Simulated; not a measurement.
# What PBE and RPA@PBE cost for Mo2B2

Mo2B2 has 4 atoms, and is taken here as neutral and with spin multiplicity 5, which need not be its ground state. A run at the RPA@PBE/def2-TZVP level (142 basis functions) needed 4.4 s, on 4 threads of an Arm Neoverse V1, building on an earlier run.

Neighbour distances: Mo–Mo 2.38 Å, Mo–B 2.03 Å. Single points, computed with an electronic-structure code. Settings: unrestricted; no search from other starts. Hardware for each run: 4 threads of an Arm Neoverse V1.

| Method | Basis | Energy (hartree) | Correlation energy (hartree) | Wall time | Notes |
| --- | --- | --- | --- | --- | --- |
| LDA | def2-TZVP (142 functions) | −185.11925 | – | 1.6 s | core potential; started from an earlier run |
| PBE-D4 | def2-TZVP (142 functions) | −185.90292 | – | 2.8 s | core potential; started from an earlier run |
| r²SCAN-D4 | def2-TZVP (142 functions) | −185.94087 | – | 7.0 s | core potential; started from an earlier run |
| HF | STO-3G (64 functions) | −7920.27716 | – | 1.9 s |  |
| CAM-B3LYP-D4 | def2-TZVP (142 functions) | −185.70776 | – | 11 s | core potential; started from an earlier run |
| LC-ωPBE | def2-TZVP (142 functions) | −185.78162 | – | 9.5 s | core potential; started from an earlier run |
| PBE0-D4 | def2-TZVP (142 functions) | −185.79410 | – | 5.0 s | core potential; started from an earlier run |
| PBE-QIDH | def2-TZVP (142 functions) | −185.59611 | – | 11 s | 2 frozen orbitals; core potential; started from an earlier run |
| RPA@PBE | def2-TZVP (142 functions) | −185.59011 | −1.54885 | 4.4 s | 2 frozen orbitals; core potential; started from an earlier run |

No ratio to PBE-D4/def2-TZVP is drawn for the higher levels, because of a start from an earlier run. ⟨S²⟩ of the unrestricted determinant reaches 7.84, against 6.00 for a pure spin state.

The RPA@PBE/def2-TZVP run was launched with `dft run in.yaml --threads 4 --pin off --events-out ev --progress --plain --max-ram 3916MiB`.

Times are wall-clock times, each measured once on a host shared with other jobs, which makes it rough. The times of the program are those of a development build of December 2026. Results belong to these settings; their convergence is not shown here.
